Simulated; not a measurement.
# C2H4N at 6 levels of theory: results, times and hardware

C2H4N has 7 atoms, and is taken here with a charge of −1 and with spin multiplicity 1. A run at the CCSD(T)/def2-TZVPPD level (179 basis functions) finished in 28 s, on 2 threads of an Arm Neoverse V2.

Neighbour distances: C–N 1.31 to 1.42 Å, N–H 1.02 Å, C–H 1.10 to 1.12 Å. Single points, computed with an electronic-structure code. Settings: def2-TZVPPD (179 functions). Each one ran with 2 threads of an Arm Neoverse V2.
- PBE-D4: 1.4 s; energy −133.13772 hartree
- r²SCAN-D4: 2.7 s; energy −133.21952 hartree
- B3LYP-D4: 2.0 s; energy −133.31576 hartree
- PBE0-D4: 1.6 s; energy −133.13787 hartree, HOMO–LUMO gap 3.70 eV
- ωB97M-V: 6.0 s; energy −133.23599 hartree
- CCSD(T) (3 frozen orbitals): 28 s; energy −133.01759 hartree, correlation energy −0.61422 hartree

On like hardware and at like settings, r²SCAN-D4 took about 1.9 times as long as PBE-D4, ωB97M-V about 4.3 times and CCSD(T) about 20 times. The highest filled level lies above zero in at least one run, where the extra charge is then held only by the finite basis.

The CCSD(T) run was launched with `dft run in.yaml --threads 2 --pin off --events-out ev --progress --plain --max-ram 4352MiB`.

Times are wall-clock times, each measured once on a shared host, where other jobs can slow it. The times of the program are those of a development build of December 2026. Unless noted, its times include a search for a lower state from other starts. The results hold for the settings shown, and need not be converged.
